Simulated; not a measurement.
# What ωB97 and HSE06 cost for C2H6BBrO

C2H6BBrO (SMILES CCB(O)Br) has 11 atoms, and is taken here as neutral and with spin multiplicity 3, which need not be its ground state. A run at the HSE06/cc-pVTZ-DK level (247 basis functions) needed 72 s, on 4 threads of an Arm Neoverse V2. Every run below took under five minutes.

Neighbour distances include: B–Br 1.85 Å, B–O 1.30 Å, C–C 1.69 Å, B–C 1.70 Å. The geometry need not be a minimum. Single point with forces, run with an electronic-structure code. Settings: ANO-RCC-VTZP (247 functions); restricted open-shell. ωB97 took 4.2 min on 4 threads of an Arm Neoverse V2. Result: energy −2786.35922 hartree, dipole 3.58 D.

Another geometry was used too. Neighbour distances include: B–Br 2.17 Å, B–O 1.51 Å, C–C 1.71 Å, B–C 1.76 Å. The geometry need not be a minimum. Single point with forces, computed with an electronic-structure code. Settings: cc-pVTZ-DK (247 functions); unrestricted. HSE06 took 72 s on 4 threads of an Arm Neoverse V2. Result: energy −2785.61090 hartree, dipole 2.29 D.

The HSE06/cc-pVTZ-DK run was launched with `dft run in.yaml --threads 4 --pin off --events-out ev --progress --plain --max-ram 10444MiB`.

Each time is the wall time of a single run on a host shared with other jobs, which makes it rough. The program was a development build of December 2026, and later builds may differ in speed. Unless noted, its times include a search for a lower state from other starts. Results belong to these settings; their convergence is not shown here.
